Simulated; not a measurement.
Hg3C at 2 levels of theory: results, times and hardware

The system is a periodic cell of composition Hg3C. A run at the r²SCAN level (4 atoms, 8×8×8 k mesh) finished in 34 s, on 1 thread of an Intel Xeon Platinum 8259CL (Cascade Lake). Every run below took under five minutes.

Starting cell: 4 atoms, edges of 4.816, 4.816 and 4.906 Å, angles of 90°, 28.45 Å³ per atom. Relaxation of cell and atoms, computed with an electronic-structure code. Settings: plane waves to 420 eV with PAW; an 8×8×8 k mesh; no spin polarisation. PBE took 66 s on 1 thread of an Intel Xeon Platinum 8259CL (Cascade Lake). Result: relaxed volume 29.43 Å³/atom, no gap.

Another cell: 4 atoms, space group P4/mmm, edges of 4.861, 4.861 and 4.983 Å, angles of 90°, 29.43 Å³ per atom. Single point with forces and stress, run with an electronic-structure code. Settings: plane waves to 500 eV with PAW; an 8×8×8 k mesh; no spin polarisation. r²SCAN took 34 s on 1 thread of an Intel Xeon Platinum 8259CL (Cascade Lake). Result: no gap, pressure −1.4 GPa.

The r²SCAN run was launched with:
    dft run input.yaml --threads 1 --pin off --max-ram 2560MiB --backend cpu --events-out ev --progress --plain --runs-dir out

Each time is the wall time of a single run on a host shared with other jobs, which makes it rough. The times of the program are those of a development build of December 2026. Results belong to these settings; their convergence is not shown here.
